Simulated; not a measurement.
# How long does PBE0 take for C3H7FO3Se?

C3H7FO3Se (SMILES CC[Se](=O)(=O)OCF) has 15 atoms, and is taken here as neutral and with spin multiplicity 3, which need not be its ground state. A run at the PBE0/def2-SVPD level (249 basis functions) needed 88 s, on 4 threads of an Arm Neoverse V1. Every run below took under five minutes.

Neighbour distances include: Se–O 1.59 to 1.80 Å, C–Se 1.93 Å, C–F 1.37 Å, C–O 1.38 Å. Single point, computed with an electronic-structure code. Settings: def2-SVPD (249 functions); unrestricted. PBE0 took 88 s on 4 threads of an Arm Neoverse V1. Result: energy −2843.92312 hartree.

Another geometry was used too. Neighbour distances include: Se–O 1.56 to 1.82 Å, C–Se 1.94 Å, C–F 1.37 Å, C–O 1.36 Å. Single point, run with an electronic-structure code. Settings: def2-SVP (165 functions); unrestricted; no search from other starts. r²SCAN-D4 took 9.3 s on 4 threads of an Arm Neoverse V1. Result: energy −2844.41114 hartree.

The PBE0/def2-SVPD run was launched with `dft run input.yaml --threads 4 --pin off --max-ram 7830MiB --events-out events.jsonl --progress --plain --runs-dir runs`.

Each time is the wall time of a single run on a host shared with other jobs, which makes it rough. The program was a development build of December 2026, and later builds may differ in speed. Unless noted, its times include a search for a lower state from other starts. The results hold for the settings shown, and need not be converged.
